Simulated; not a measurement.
HfH2OClF3 at 2 levels of theory: results, times and hardware

HfH2OClF3 has 8 atoms, and is taken here as neutral and with spin multiplicity 1. A geometry optimisation at the r²SCANh-D4/def2-SVP level (116 basis functions) took 88 s, on 4 threads of an Intel Xeon Platinum 8259CL (Cascade Lake).

Neighbour distances at the start: Hf–Cl 2.48 Å, Hf–F 1.89 to 1.90 Å, O–H 0.96 to 0.98 Å. No bond of normal length joins HfClF3 and H2O, which come within 2.57 Å. Geometry optimisation, run with an electronic-structure code. Settings: def2-SVP (116 functions); core potential. r²SCANh-D4 took 88 s on 4 threads of an Intel Xeon Platinum 8259CL (Cascade Lake). Result: energy −883.90375 hartree, dipole 5.32 D.

Neighbour distances at the start: Hf–Cl 2.48 Å, Hf–F 1.89 to 1.90 Å, O–H 0.97 to 0.99 Å. No bond of normal length joins HfClF3 and H2O, which come within 2.57 Å. Geometry optimisation, computed with an electronic-structure code. Settings: def2-SVP (116 functions); core potential. r²SCAN-D4 took 46 s on 4 threads of an Arm Neoverse V2. Result: energy −883.94621 hartree, dipole 5.21 D.

The r²SCANh-D4 run was launched with:
    dft run input.yaml --threads 4 --pin off --max-ram 5120MiB --backend cpu --events-out ev --progress --plain --runs-dir out

Each time is the wall time of a single run on a shared host, where other jobs can slow it. The times of the program are those of a development build of December 2026. Unless noted, its times include a search for a lower state from other starts. The results hold for the settings shown, and need not be converged.
